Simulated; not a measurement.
# What PBEsol and HSE06 cost for Ga15AlSb16

The system is an interface cell of composition Ga15AlSb16. A run at the HSE06 level (32 atoms, 4×4×1 k mesh) needed 88 s, on one NVIDIA GB300 GPU and 8 threads of an Arm Neoverse V2. Every run below took under five minutes.

Cell: 32 atoms, edges of 4.354, 4.354 and 48.500 Å, angles of 90°. Single point with forces, populations and analysis of states, run with an electronic-structure code. Settings: plane waves to 420 eV with PAW; a 4×4×1 k mesh; no spin polarisation. HSE06 took 88 s on one NVIDIA GB300 GPU and 8 threads of an Arm Neoverse V2. Result: gap 0.79 eV, largest force 0.058 eV/Å.

Another structure of this composition, at the start: 32 atoms, edges of 4.354, 4.354 and 48.682 Å, angles of 90°. Relaxation of the atoms and part of the cell, computed with an electronic-structure code. Further output: populations. Settings: plane waves to 420 eV with PAW; a 6×6×1 k mesh; no spin polarisation. PBEsol took 18 s on one NVIDIA GB300 GPU and 8 threads of an Arm Neoverse V2. Result: gap 0.02 eV.

The HSE06 run was launched with `dft run in.yaml --threads 8 --pin off --max-ram 118750MiB --runs-dir r --events-out ev --progress --plain --backend cuda --devices 0,`.

Times are wall-clock times, each measured once on a host shared with other jobs, which makes it rough. Other jobs may have used the GPU too. The times of the program are those of a development build of December 2026. Gaps lie between the cell's highest filled and lowest empty level on the k mesh. The results hold for the settings shown, and need not be converged.
